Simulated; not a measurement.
# Timings for CH10BNSi2: PBE, CCSD(T) and more

CH10BNSi2 has 15 atoms, and is taken here as neutral and with spin multiplicity 1. A run at the CCSD(T)/def2-TZVPP level (317 basis functions) took 7.6 min, on 4 threads of an Intel Xeon Platinum 8488C (Sapphire Rapids).

Neighbour distances include: Si–Si 2.46 Å, Si–N 1.71 to 1.73 Å, Si–C 1.86 Å, B–Si 2.08 to 2.09 Å. Single points, run with an electronic-structure code. Hardware for each run: 4 threads of an Intel Xeon Platinum 8488C (Sapphire Rapids).

| Method | Basis | Energy (hartree) | Correlation energy (hartree) | HOMO–LUMO gap (eV) | Dipole (D) | Wall time | Notes |
| --- | --- | --- | --- | --- | --- | --- | --- |
| PBE-D4 | def2-TZVPP (317 functions) | −702.33824 | – | 4.95 | 2.41 | 2.7 s | also forces |
| r²SCAN-D4 | def2-TZVPP (317 functions) | −702.68258 | – | 5.54 | 2.43 | 4.3 s | also forces |
| PBE0-D4 | def2-TZVPP (317 functions) | −702.41909 | – | 7.08 | – | 3.3 s |  |
| ωB97M-V | def2-TZVPP (317 functions) | −702.68554 | – | 11.04 | 2.54 | 11 s | also forces |
| ωB97X-V | def2-TZVPP (317 functions) | −702.68025 | – | 11.46 | – | 8.0 s |  |
| B2PLYP | def2-TZVPP (317 functions) | −702.44074 | – | – | – | 6.0 s | 13 frozen orbitals |
| MP2 | def2-QZVPP (611 functions) | −701.61921 | −0.83122 | – | – | 28 s | 13 frozen orbitals |
| CCSD(T) | def2-TZVPP (317 functions) | −701.63759 | −0.87426 | – | – | 7.6 min | 13 frozen orbitals |

On like hardware and at like settings, r²SCAN-D4/def2-TZVPP took about 1.6 times as long as PBE-D4/def2-TZVPP, and ωB97M-V/def2-TZVPP about 4.1 times. No ratio to PBE-D4/def2-TZVPP is drawn for the other higher levels, since the runs differ in settings.

The CCSD(T)/def2-TZVPP run was launched with `dft run in.yaml --threads 4 --pin off --events-out ev --progress --plain --max-ram 10444MiB`.

Times are wall-clock times, each measured once on a host shared with other jobs, which makes it rough. The times of the program are those of a development build of December 2026. Unless noted, its times include a search for a lower state from other starts. Results belong to these settings; their convergence is not shown here.
